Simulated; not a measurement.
# How long does HSE06 take for Li32AsCl31?

The system is a supercell of composition Li32AsCl31 with a charge of −1 per cell. A run at the HSE06 level (64 atoms, 1×1×1 shifted k mesh) took 35 s, on one NVIDIA GB300 GPU and 8 threads of an Arm Neoverse V2. Every run below took under a minute.

Cell: 64 atoms, edges of 10.133 Å, angles of 90°, 16.26 Å³ per atom. Single points with forces, populations and analysis of states, computed with an electronic-structure code. Settings: a 1×1×1 shifted k mesh; spin-polarised; symmetry off. Each run used one NVIDIA GB300 GPU and 8 threads of an Arm Neoverse V2.
- r²SCAN (plane waves to 500 eV with PAW): 9.7 s; gap 1.01 eV, largest force 0.029 eV/Å, net moment 1.00 μB
- HSE06 (plane waves to 420 eV with PAW): 35 s; largest force 0.036 eV/Å

No cost ratio is given, since the runs differ in settings. At one k point in this cell, the results of HSE06 may be off.

The HSE06 run was launched with `dft run in.yaml --threads 8 --pin off --max-ram 118750MiB --runs-dir r --events-out ev --progress --plain --backend cuda --devices 0,`.

Times are wall-clock times, each measured once on a shared host, where other jobs can slow it. Other jobs may have used the GPU too. The program was a development build of December 2026, and later builds may differ in speed. With spin, its times can include a search for a lower state. Gaps lie between the cell's highest filled and lowest empty level on the k mesh. Results belong to these settings; their convergence is not shown here.
